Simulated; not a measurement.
# Timings for ZnBSiH5O: B97 and PBE-QIDH

ZnBSiH5O has 9 atoms, and is taken here with a charge of +1 and with spin multiplicity 2. A run at the PBE-QIDH/def2-SVPD level (141 basis functions) finished in 53 s, on 4 threads of an AMD EPYC 7R13 (Zen 3). Every run below took under a minute.

Neighbour distances include: Zn–Si 2.34 Å, Zn–O 1.80 Å, B–O 1.33 Å, Si–H 1.49 Å. Single points with forces, computed with an electronic-structure code. Settings: unrestricted. Hardware for each run: 4 threads of an AMD EPYC 7R13 (Zen 3).

| Method | Basis | Energy (hartree) | Wall time | Notes |
| --- | --- | --- | --- | --- |
| B97 | cc-pVTZ-DK (232 functions) | −2188.75941 | 17 s |  |
| PBE-QIDH | def2-SVPD (141 functions) | −2170.33592 | 53 s | 12 frozen orbitals |

No ratio is drawn from the two times, since the runs differ in settings.

The PBE-QIDH/def2-SVPD run was launched with `dft run in.yaml --threads 4 --pin off --events-out ev --progress --plain --max-ram 10444MiB`.

Each time is the wall time of a single run on a host shared with other jobs, which makes it rough. The program was a development build of December 2026, and later builds may differ in speed. Unless noted, its times include a search for a lower state from other starts. The results hold for the settings shown, and need not be converged.
